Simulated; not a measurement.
# How long does CCSD(T) take for C4H6OS?

C4H6OS (SMILES S=C1CCCO1) has 12 atoms, and is taken here as neutral and with spin multiplicity 1. A run at the CCSD(T)/def2-SVP level (118 basis functions) took 15 s, on 2 threads of an Intel Xeon Platinum 8259CL (Cascade Lake). Every run below took under a minute.

Neighbour distances: C–S 1.63 Å, C–O 1.34 to 1.44 Å, C–C 1.52 to 1.53 Å, C–H 1.10 Å. Single points, computed with an electronic-structure code. Each one ran with 2 threads of an Intel Xeon Platinum 8259CL (Cascade Lake).

| Method | Basis | Energy (hartree) | Correlation energy (hartree) | Wall time | Notes |
| --- | --- | --- | --- | --- | --- |
| MP2 | def2-TZVPP (281 functions) | −628.50647 | −1.06193 | 11 s | 10 frozen orbitals |
| CCSD(T) | def2-SVP (118 functions) | −627.97857 | −0.93545 | 15 s | 10 frozen orbitals |

No cost ratio is given, since the runs differ in settings.

Another geometry was used too. Neighbour distances: C–S 1.62 Å, C–O 1.33 to 1.42 Å, C–C 1.51 to 1.53 Å, C–H 1.09 to 1.10 Å. Single point, run with an electronic-structure code. Settings: def2-SVP (118 functions); no search from other starts. r²SCAN-D4 took 2.5 s on 2 threads of an Intel Xeon Platinum 8259CL (Cascade Lake). Result: energy −628.98995 hartree.

The CCSD(T)/def2-SVP run was launched with `dft run input.yaml --threads 2 --pin off --max-ram 4350MiB --events-out events.jsonl --progress --plain --runs-dir runs`.

Times are wall-clock times, each measured once on a host shared with other jobs, which makes it rough. The program was a development build of December 2026, and later builds may differ in speed. Unless noted, its times include a search for a lower state from other starts. Results belong to these settings; their convergence is not shown here.
